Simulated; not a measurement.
Timings for C5H10B2O: r²SCAN, CCSD(T) and more

C5H10B2O (SMILES CC#CBOBCC) has 18 atoms, and is taken here as neutral and with spin multiplicity 1. A run at the CCSD(T)/def2-SVP level (162 basis functions) took 60 s, on 4 threads of an Arm Neoverse V1. Every run below took under five minutes.

Neighbour distances include: B–O 1.34 Å, C–C 1.22 to 1.53 Å, B–C 1.53 to 1.57 Å, C–H 1.10 to 1.11 Å. Single points, run with an electronic-structure code. Each run used 4 threads of an Arm Neoverse V1.

Method   Basis                       Energy (hartree)  Correlation energy (hartree)  Wall time  Notes
MP2      def2-TZVPP (388 functions)  −320.81194        −1.24507                      11 s       8 frozen orbitals
CCSD(T)  def2-SVP (162 functions)    −320.34169        −1.12959                      60 s       8 frozen orbitals

No ratio is drawn from the two times, since the runs differ in settings.

Another geometry was used too. Neighbour distances include: B–O 1.30 to 1.31 Å, C–C 1.21 to 1.53 Å, B–C 1.52 to 1.61 Å, C–H 1.09 Å. Single point, run with an electronic-structure code. Settings: def2-SVP (162 functions); no search from other starts. r²SCAN-D4 took 2.0 s on 4 threads of an Arm Neoverse V1. Result: energy −321.07058 hartree.

The CCSD(T)/def2-SVP run was launched with:
    dft run input.yaml --threads 4 --pin off --max-ram 7830MiB --events-out events.jsonl --progress --plain --runs-dir runs

Times are wall-clock times, each measured once on a shared host, where other jobs can slow it. The times of the program are those of a development build of December 2026. Unless noted, its times include a search for a lower state from other starts. The results hold for the settings shown, and need not be converged.
